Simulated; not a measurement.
# What HF and r²SCAN cost for CLiSi2

CLiSi2 has 4 atoms, and is taken here with a charge of −1 and with spin multiplicity 1. A run at the r²SCAN-D4/def2-SVPD level (80 basis functions) needed 4.8 s, on 1 thread of an Intel Xeon at 2.5 GHz (Skylake/Cascade Lake). Every run below took under ten seconds.

Neighbour distances: Si–Si 2.52 Å, Si–C 1.83 Å, Li–Si 2.47 Å. Single points, run with an electronic-structure code. Each one ran with 1 thread of an Intel Xeon at 2.5 GHz (Skylake/Cascade Lake).
- r²SCAN-D4 (def2-SVPD, 80 functions; no search from other starts): 4.8 s; energy −624.23386 hartree
- HF (STO-3G, 28 functions): 1.2 s; energy −615.65457 hartree

No ratio is drawn from the two times, since the runs differ in settings.

The r²SCAN-D4/def2-SVPD run was launched with `dft run input.yaml --threads 1 --pin off --max-ram 2610MiB --events-out events.jsonl --progress --plain --runs-dir runs`.

Times are wall-clock times, each measured once on a host shared with other jobs, which makes it rough. The times of the program are those of a development build of December 2026. Unless noted, its times include a search for a lower state from other starts. Results belong to these settings; their convergence is not shown here.
